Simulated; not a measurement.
# B6H9I at 8 levels of theory: results, times and hardware

B6H9I has 16 atoms, and is taken here as neutral and with spin multiplicity 1. A run at the CCSD(T)/def2-SVP level (155 basis functions) finished in 27 s, on 4 threads of an Intel Xeon at 2.6 GHz, building on an earlier run. Every run below took under a minute.

Neighbour distances: B–I 2.19 Å, B–B 1.65 to 1.82 Å, B–H 1.19 to 1.39 Å. Single points, run with an electronic-structure code. Settings: no search from other starts; core potential; started from an earlier run. Each one ran with 4 threads of an Intel Xeon at 2.6 GHz.

| Method | Basis | Energy (hartree) | Correlation energy (hartree) | HOMO–LUMO gap (eV) | Dipole (D) | Wall time | Notes |
| --- | --- | --- | --- | --- | --- | --- | --- |
| PBE-D4 | def2-TZVP (290 functions) | −452.03517 | – | 3.40 | 4.05 | 3.8 s | also forces |
| revPBE-D4 | def2-TZVP (290 functions) | −452.34252 | – | 3.44 | – | 3.1 s |  |
| r²SCAN-D4 | def2-TZVP (290 functions) | −452.31248 | – | 3.85 | – | 5.5 s |  |
| HSE06-D4 | def2-TZVP (290 functions) | −452.09296 | – | 4.57 | – | 5.5 s |  |
| PBE0-D4 | def2-TZVP (290 functions) | −452.10844 | – | 5.33 | – | 7.0 s |  |
| r²SCAN0-D4 | def2-TZVP (290 functions) | −452.28525 | – | 5.60 | – | 6.5 s |  |
| MP2 | def2-TZVP (290 functions) | −451.20521 | −1.20528 | – | – | 6.5 s | 10 frozen orbitals |
| CCSD(T) | def2-SVP (155 functions) | −450.66777 | −0.83049 | – | – | 27 s | 10 frozen orbitals |

No ratio to PBE-D4/def2-TZVP is drawn for the higher levels, since the runs differ in settings.

The CCSD(T)/def2-SVP run was launched with `dft run in.yaml --threads 4 --pin off --events-out ev --progress --plain --max-ram 4787MiB`.

Times are wall-clock times, each measured once on a shared host, where other jobs can slow it. The times of the program are those of a development build of December 2026. Results belong to these settings; their convergence is not shown here.
